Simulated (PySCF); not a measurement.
Timings for OsO2F2: PBE, B3LYP and more

OsO2F2 has 5 atoms, and is taken here as neutral and with spin multiplicity 3, which need not be its ground state. A run at the B3LYP level (88 basis functions) finished in 5.9 s in PySCF, on 2 threads of an Intel Xeon Platinum 8375C (Ice Lake), building on an earlier run. Every run below took under a minute.

Neighbour distances: Os–F 1.89 Å, Os–O 1.73 Å. Single points with forces, computed with PySCF 2.14.0. Settings: Os def2-SVP with ECP60, O def2-SVP, F def2-SVP (88 functions); unrestricted; density fitting; started from an earlier run. Each run used 2 threads of an Intel Xeon Platinum 8375C (Ice Lake).

Method  Energy (hartree)  Dipole (D)  Wall time
PBE     −440.29796        0.09        28 s
TPSS    −440.60848        0.07        8.9 s
HF      −438.05903        1.24        2.4 s
B3LYP   −440.56653        0.08        5.9 s

No ratio to PBE is drawn for TPSS or B3LYP, because of a start from an earlier run. ⟨S²⟩ of the unrestricted determinant reaches 2.34, against 2.00 for a pure spin state.

The B3LYP run was launched with:
    OMP_NUM_THREADS=2 python run.py

Each time is the wall time of a single run on a host shared with other jobs, which makes it rough. Results belong to these settings; their convergence is not shown here.
